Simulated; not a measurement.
# What PBE and HSE06 cost for C31NH

The system is a supercell of composition C31NH with a charge of +1 per cell. A run at the HSE06 level (33 atoms, 1×1×1 shifted k mesh) finished in 21 s, on 8 threads of an Arm Neoverse V1, building on an earlier run. Every run below took under a minute.

Cell: 33 atoms, edges of 6.186 Å, angles of 109.5°, 5.52 Å³ per atom. Single points with forces, run with an electronic-structure code. Settings: a 1×1×1 shifted k mesh; spin-polarised; total moment held. Each run used 8 threads of an Arm Neoverse V1.

| Method | Basis | Gap (eV) | Largest force (eV/Å) | Net moment (μB) | Wall time | Notes |
| --- | --- | --- | --- | --- | --- | --- |
| PBE | PAW (an earlier set), 550 eV | 0.81 | 0.028 | 1.00 | 3.7 s |  |
| r²SCAN | PAW (an earlier set), 500 eV | 1.32 | 0.414 | 1.00 | 5.8 s |  |
| HSE06 | PAW (an earlier set), 420 eV | 2.23 | 0.147 | 1.00 | 21 s | started from an earlier run; also populations, field gradients and analysis of states |

No ratio to PBE is drawn for r²SCAN or HSE06, since the runs differ in settings. At one k point in this cell, the results of HSE06 may be off.

The HSE06 run was launched with `dft run input.yaml --threads 8 --pin off --max-ram 19783MiB --backend cpu --events-out ev --progress --plain --runs-dir out`.

Times are wall-clock times, each measured once on a host shared with other jobs, which makes it rough. The times of the program are those of a development build of December 2026. With spin, its times can include a search for a lower state. Gaps lie between the cell's highest filled and lowest empty level on the k mesh. The 1×1×1 mesh is coarse, and a denser one would cost more. The results hold for the settings shown, and need not be converged.
